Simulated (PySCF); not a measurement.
# Ge2Si2PH10O2Br: results and run times by method

Ge2Si2PH10O2Br (SMILES [SiH3][O][Ge]([Br])([O][GeH3])[PH][SiH3]) has 18 atoms, and is taken here as neutral and with spin multiplicity 1. An NMR calculation at the PBE0/pcSseg-1 level (279 basis functions) took 3.4 min in PySCF, on 1 thread of an Intel Xeon at 2.7 GHz. Every run below took under five minutes.

Neighbour distances include: Ge–Br 2.29 Å, Ge–P 2.31 Å, Ge–O 1.74 to 1.76 Å, Si–P 2.26 Å. TDDFT calculation with polarisability, run with PySCF 2.14.0 (with in-house routines). Settings: 6-31G (158 functions); density fitting; continuum solvent, water. LC-ωPBE (3 singlets and 4 triplets) took 66 s on 1 thread of an Intel Xeon at 2.7 GHz. Result: lowest singlet excitation 5.91 eV, HOMO–LUMO gap 10.93 eV.

The geometry is the same as above. NMR calculation with field gradients and fields on a grid, computed with PySCF 2.14.0 (with in-house routines). Settings: pcSseg-1 (279 functions); density fitting. PBE0 took 3.4 min on 1 thread of an Intel Xeon at 2.7 GHz. Result: mean H shielding 27.07 ppm, HOMO–LUMO gap 6.63 eV.

Each time is the wall time of a single run on a host shared with other jobs, which makes it rough. Results belong to these settings; their convergence is not shown here.
